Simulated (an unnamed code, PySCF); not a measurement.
# C3H8N at 3 levels of theory: results, times and hardware

C3H8N (SMILES [CH2]CCN) has 12 atoms, and is taken here as neutral and with spin multiplicity 2.

Neighbour distances: C–N 1.44 Å, C–C 1.46 to 1.57 Å, N–H 1.01 Å, C–H 1.07 to 1.09 Å. Single points, run with the unnamed code. Settings: unrestricted. Each run used 2 threads of an Intel Xeon 6975P-C (Granite Rapids).

| Method | Basis | Energy (hartree) | Wall time | Notes |
| --- | --- | --- | --- | --- |
| r²SCAN-D4 | def2-SVP (96 functions) | −173.57773 | 1.4 s | no search from other starts |
| HF | STO-3G (28 functions) | −170.54715 | 0.12 s |  |

No ratio is drawn from the two times, since the runs differ in settings.

Another geometry was used too. Neighbour distances: C–N 1.45 Å, C–C 1.48 to 1.53 Å, N–H 1.02 Å, C–H 1.09 to 1.11 Å. Single point, computed with PySCF 2.14.0 (with in-house routines). Settings: def2-TZVP (172 functions); unrestricted; density fitting. PBE0-D3(BJ) result: energy −173.67476 hartree, dipole 1.57 D.

The r²SCAN-D4/def2-SVP run was launched with `dft run input.yaml --threads 2 --pin off --max-ram 4350MiB --events-out events.jsonl --progress --plain --runs-dir runs`.

Each time is the wall time of a single run on a shared host, where other jobs can slow it. The times of the unnamed code are those of a development build of December 2026. Unless noted, its times include a search for a lower state from other starts. The results hold for the settings shown, and need not be converged.
